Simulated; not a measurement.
# What PBE and MP2 cost for C11H9Cl3Ti

C11H9Cl3Ti has 24 atoms, and is taken here as neutral and with spin multiplicity 1. A run at the MP2/def2-SVP level (284 basis functions) finished in 23 s, on 4 threads of an Arm Neoverse V1, building on an earlier run. Every run below took under a minute.

Neighbour distances: Ti–Cl 2.22 to 2.23 Å, Ti–C 2.36 to 2.38 Å, C–C 1.40 to 1.47 Å, C–H 1.09 to 1.10 Å. Single points, run with an electronic-structure code. Settings: no search from other starts. Hardware for each run: 4 threads of an Arm Neoverse V1.

| Method | Basis | Energy (hartree) | Correlation energy (hartree) | HOMO–LUMO gap (eV) | Dipole (D) | Wall time | Notes |
| --- | --- | --- | --- | --- | --- | --- | --- |
| PBE-D4 | def2-SVP (284 functions) | −2652.77672 | – | 2.37 | 3.84 | 12 s | started from an earlier run; also forces |
| r²SCAN-D4 | def2-SVP (284 functions) | −2653.72778 | – | 2.53 | – | 21 s | started from an earlier run |
| HF | STO-3G (109 functions) | −2620.59856 | – | 11.86 | – | 1.9 s |  |
| PBE0-D4 | def2-SVP (284 functions) | −2652.93198 | – | 4.11 | – | 18 s | started from an earlier run |
| MP2 | def2-SVP (284 functions) | −2650.23222 | −2.19792 | – | – | 23 s | 31 frozen orbitals; started from an earlier run |

No ratio to PBE-D4/def2-SVP is drawn for r²SCAN-D4/def2-SVP, PBE0-D4/def2-SVP or MP2/def2-SVP, since the runs differ in settings.

The MP2/def2-SVP run was launched with `dft run in.yaml --threads 4 --pin off --events-out ev --progress --plain --max-ram 6963MiB`.

Each time is the wall time of a single run on a shared host, where other jobs can slow it. The times of the program are those of a development build of December 2026. Results belong to these settings; their convergence is not shown here.
